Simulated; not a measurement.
CH4AlSi: results and run times by method

CH4AlSi has 7 atoms, and is taken here with a charge of −1 and with spin multiplicity 1. A run at the CCSD(T)/def2-TZVPPD level (201 basis functions) took 28 s, on 2 threads of an Intel Xeon Platinum 8175M (Skylake).

Neighbour distances include: Si–C 1.79 Å, Al–C 1.87 Å, Si–H 1.57 Å, Al–H 1.61 to 1.63 Å. Single points, run with an electronic-structure code. Settings: def2-TZVPPD (201 functions). Each one ran with 2 threads of an Intel Xeon Platinum 8175M (Skylake).

Method     Energy (hartree)  Correlation energy (hartree)  HOMO–LUMO gap (eV)  Wall time  Notes
PBE-D4     −572.09621        –                             –                   2.3 s
r²SCAN-D4  −572.35387        –                             –                   4.4 s
B3LYP-D4   −572.49772        –                             –                   4.0 s
PBE0-D4    −572.14851        –                             3.76                3.6 s
ωB97M-V    −572.37134        –                             –                   10 s
CCSD(T)    −571.46157        −0.43745                      –                   28 s       11 frozen orbitals

On like hardware and at like settings, r²SCAN-D4 took about 1.9 times as long as PBE-D4, ωB97M-V about 4.3 times and CCSD(T) about 12 times.

The CCSD(T) run was launched with:
    dft run in.yaml --threads 2 --pin off --events-out ev --progress --plain --max-ram 4352MiB

Each time is the wall time of a single run on a shared host, where other jobs can slow it. The program was a development build of December 2026, and later builds may differ in speed. Unless noted, its times include a search for a lower state from other starts. Results belong to these settings; their convergence is not shown here.
